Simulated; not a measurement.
# AlH2S2F: results and run times by method

AlH2S2F (SMILES [F][Al]([SH])[SH]) has 6 atoms, and is taken here as neutral and with spin multiplicity 3, which need not be its ground state. A run at the PBE0/def2-TZVPD level (193 basis functions) finished in 44 s, on 2 threads of an Arm Neoverse V1. Every run below took under a minute.

Neighbour distances: Al–S 2.17 Å, Al–F 1.66 Å, S–H 1.35 Å. Single point, run with an electronic-structure code. Settings: def2-TZVPD (193 functions); unrestricted. PBE0 took 44 s on 2 threads of an Arm Neoverse V1. Result: energy −1139.43102 hartree.

Another geometry was used too. Neighbour distances: Al–S 2.19 Å, Al–F 1.65 Å, S–H 1.33 Å. Single point, run with an electronic-structure code. Settings: def2-SVP (78 functions); unrestricted; no search from other starts. r²SCAN-D4 took 3.3 s on 2 threads of an Arm Neoverse V1. Result: energy −1139.30801 hartree.

The PBE0/def2-TZVPD run was launched with `dft run input.yaml --threads 2 --pin off --max-ram 5220MiB --events-out events.jsonl --progress --plain --runs-dir runs`.

Times are wall-clock times, each measured once on a shared host, where other jobs can slow it. The times of the program are those of a development build of December 2026. Unless noted, its times include a search for a lower state from other starts. The results hold for the settings shown, and need not be converged.
